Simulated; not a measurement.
# What PBE and CCSD(T) cost for SiH3S2

SiH3S2 has 6 atoms, and is taken here with a charge of −1 and with spin multiplicity 1. A run at the CCSD(T)/def2-TZVPPD level (201 basis functions) took 2.1 min, on 2 threads of an AMD EPYC 7571. Every run below took under five minutes.

Neighbour distances: Si–S 2.05 Å, S–H 1.34 to 1.40 Å, Si–H 1.57 Å. No bond of normal length joins SiHS and H2S, which come within 2.15 Å. Single points, computed with an electronic-structure code. Settings: def2-TZVPPD (201 functions). Each run used 2 threads of an AMD EPYC 7571.

| Method | Energy (hartree) | Correlation energy (hartree) | HOMO–LUMO gap (eV) | Wall time | Notes |
| --- | --- | --- | --- | --- | --- |
| PBE-D4 | −1087.28517 | – | – | 5.5 s |  |
| r²SCAN-D4 | −1087.68680 | – | – | 13 s |  |
| B3LYP-D4 | −1087.84112 | – | – | 10 s |  |
| PBE0-D4 | −1087.37089 | – | 3.47 | 9.5 s |  |
| ωB97M-V | −1087.69691 | – | – | 29 s |  |
| CCSD(T) | −1086.37590 | −0.57594 | – | 2.1 min | 15 frozen orbitals |

On like hardware and at like settings, r²SCAN-D4 took about 2.3 times as long as PBE-D4, ωB97M-V about 5.3 times and CCSD(T) about 22 times.

The CCSD(T) run was launched with `dft run in.yaml --threads 2 --pin off --events-out ev --progress --plain --max-ram 4352MiB`.

Times are wall-clock times, each measured once on a host shared with other jobs, which makes it rough. The program was a development build of December 2026, and later builds may differ in speed. Unless noted, its times include a search for a lower state from other starts. The results hold for the settings shown, and need not be converged.
